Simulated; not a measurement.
# GaBSiHF at 2 levels of theory: results, times and hardware

GaBSiHF (SMILES F[B][Si][Ga].[H]) has 5 atoms, and is taken here as neutral and with spin multiplicity 3, which need not be its ground state. A run at the r²SCAN-D4/def2-SVP level (83 basis functions) took 4.2 s, on 1 thread of an Intel Xeon Platinum 8375C (Ice Lake).

Neighbour distances: Ga–Si 2.75 Å, B–Si 1.90 Å, B–F 1.36 Å. No bond of normal length joins GaBSiF and H, which come within 2.02 Å. Single points, computed with an electronic-structure code. Settings: unrestricted. Each one ran with 1 thread of an Intel Xeon Platinum 8375C (Ice Lake).
- r²SCAN-D4 (def2-SVP, 83 functions; no search from other starts): 4.2 s; energy −2338.98299 hartree
- HF (STO-3G, 38 functions): 11 s; energy −2309.40924 hartree

No ratio is drawn from the two times, since the runs differ in settings. ⟨S²⟩ of the unrestricted determinant reaches 2.51, against 2.00 for a pure spin state.

The r²SCAN-D4/def2-SVP run was launched with `dft run input.yaml --threads 1 --pin off --max-ram 2610MiB --events-out events.jsonl --progress --plain --runs-dir runs`.

Times are wall-clock times, each measured once on a host shared with other jobs, which makes it rough. The program was a development build of December 2026, and later builds may differ in speed. Unless noted, its times include a search for a lower state from other starts. Results belong to these settings; their convergence is not shown here.
